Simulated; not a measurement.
# C6H6GeO: results and run times by method

C6H6GeO (SMILES C#Cc1cc[c]([GeH3])o1) has 14 atoms, and is taken here as neutral and with spin multiplicity 1. A run at the CCSD(T)/def2-SVP level (160 basis functions) finished in 2.2 min, on 2 threads of an Intel Xeon at 2.7 GHz. Every run below took under five minutes.

Neighbour distances include: Ge–C 1.94 Å, C–O 1.36 to 1.37 Å, C–C 1.22 to 1.42 Å, Ge–H 1.53 Å. Single points, computed with an electronic-structure code. Hardware for each run: 2 threads of an Intel Xeon at 2.7 GHz.

| Method | Basis | Energy (hartree) | Correlation energy (hartree) | Wall time | Notes |
| --- | --- | --- | --- | --- | --- |
| MP2 | def2-TZVPP (349 functions) | −2382.35877 | −1.42145 | 41 s | 16 frozen orbitals |
| CCSD(T) | def2-SVP (160 functions) | −2381.59931 | −1.26984 | 2.2 min | 16 frozen orbitals |

No ratio is drawn from the two times, since the runs differ in settings.

Another geometry was used too. Neighbour distances include: Ge–C 1.93 Å, C–O 1.35 Å, C–C 1.20 to 1.41 Å, Ge–H 1.49 Å. Single point, computed with an electronic-structure code. Settings: def2-SVP (160 functions); no search from other starts. r²SCAN-D4 took 2.2 s on 4 threads of an Arm Neoverse V2. Result: energy −2383.70310 hartree.

The CCSD(T)/def2-SVP run was launched with `dft run input.yaml --threads 2 --pin off --max-ram 5220MiB --events-out events.jsonl --progress --plain --runs-dir runs`.

Times are wall-clock times, each measured once on a shared host, where other jobs can slow it. The times of the program are those of a development build of December 2026. Unless noted, its times include a search for a lower state from other starts. The results hold for the settings shown, and need not be converged.
